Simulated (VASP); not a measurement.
# How long does PBE0 take for Cr3PtN?

The system is a crystal of composition Cr3PtN. A run at the PBE0 level (5 atoms, 5×5×5 k mesh) needed 1.9 h in VASP, with 8 MPI ranks on an Intel Xeon Platinum 8559C (Emerald Rapids).

Starting cell: 5 atoms, space group Pm-3m, edges of 3.913 Å, angles of 90°, 11.99 Å³ per atom. Relaxation of cell and atoms, run with VASP 6.6.1. Further output: populations. Settings: plane waves to 600 eV with PAW (Cr_pv, N, Pt); a 4×4×4 k mesh; spin-polarised. PBEsol took 5.0 min with 1 MPI rank on an Intel Xeon Platinum 8259CL (Cascade Lake). Result: relaxed volume 10.88 Å³/atom, no gap.

Another cell: 5 atoms, space group Pm-3m, edges of 3.861 Å, angles of 90°, 11.51 Å³ per atom. Single point with populations and fields on a grid, run with VASP 6.6.1. Settings: plane waves to 520 eV with PAW (Cr_pv, N, Pt); a 5×5×5 k mesh; spin-polarised. PBE0 took 1.9 h with 8 MPI ranks on an Intel Xeon Platinum 8559C (Emerald Rapids). Result: no gap, pressure −11.1 GPa, net moment 2.62 μB.

The time of PBE0 includes a first step with PBE, which took 18 s.

Each step of the PBE0 run was launched with `mpirun -np 8 vasp_std > vasp.out`.

Each time is the wall time of a single run on a shared host, where other jobs can slow it. The results hold for the settings shown, and need not be converged.
